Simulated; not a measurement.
# The cost of calculations on Hf16Si15O64

The system is a supercell of composition Hf16Si15O64 with a charge of −3 per cell. A run at the HSE06 level (95 atoms, 1×1×1 k mesh) needed 55 s, on one NVIDIA H100 GPU and 4 threads of an AMD EPYC 7R13 (Zen 3).

Cell: 95 atoms, edges of 11.159 Å, angles of 106.9°, 106.9° and 114.8°, 11.19 Å³ per atom. Single points with forces, computed with an electronic-structure code. Settings: spin-polarised; total moment held. Hardware for each run: one NVIDIA H100 GPU and 4 threads of an AMD EPYC 7R13 (Zen 3).
- PBE (plane waves to 420 eV with PAW (an earlier set); 1×1×1 shifted mesh): 8.6 s; gap 0.47 eV, largest force 0.056 eV/Å, net moment 1.00 μB
- r²SCAN (plane waves to 500 eV with PAW (an earlier set); 1×1×1 mesh): 9.4 s; gap 0.81 eV, largest force 0.334 eV/Å, net moment 1.00 μB
- HSE06 (plane waves to 420 eV with PAW (an earlier set); 1×1×1 mesh): 55 s; gap 1.68 eV, largest force 0.591 eV/Å, net moment 1.00 μB

No ratio to PBE is drawn for r²SCAN or HSE06, since the runs differ in settings.

Times are wall-clock times, each measured once on a shared host, where other jobs can slow it. Other jobs may have used the GPU too. The program was a development build of December 2026, and later builds may differ in speed. With spin, its times can include a search for a lower state. Gaps lie between the cell's highest filled and lowest empty level on the k mesh. The 1×1×1 mesh is coarse, and a denser one would cost more. Results belong to these settings; their convergence is not shown here.
